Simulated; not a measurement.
# VO2F2 at 3 levels of theory: results, times and hardware

VO2F2 has 5 atoms, and is taken here with a charge of −1 and with spin multiplicity 3, which need not be its ground state. A run at the PBE0-D4/def2-TZVPD level (208 basis functions) finished in 27 s, on 4 threads of an Arm Neoverse N1. Every run below took under a minute.

Neighbour distances: V–F 1.82 Å, V–O 1.62 Å. Single points, computed with an electronic-structure code. Settings: def2-TZVPD (208 functions); unrestricted; no search from other starts. Each run used 4 threads of an Arm Neoverse N1.

| Method | Energy (hartree) | Wall time | Notes |
| --- | --- | --- | --- |
| PBE-D4 | −1293.95019 | 7.5 s | started from an earlier run |
| r²SCAN-D4 | −1294.32025 | 15 s | started from an earlier run |
| PBE0-D4 | −1293.91277 | 27 s |  |

No ratio to PBE-D4 is drawn for r²SCAN-D4 or PBE0-D4, because of different settings or a start from an earlier run. The highest filled level lies above zero in at least one run, where the extra charge is then held only by the finite basis.

The PBE0-D4 run was launched with `dft run in.yaml --threads 4 --pin off --events-out ev --progress --plain --max-ram 3916MiB`.

Each time is the wall time of a single run on a host shared with other jobs, which makes it rough. The program was a development build of December 2026, and later builds may differ in speed. Results belong to these settings; their convergence is not shown here.
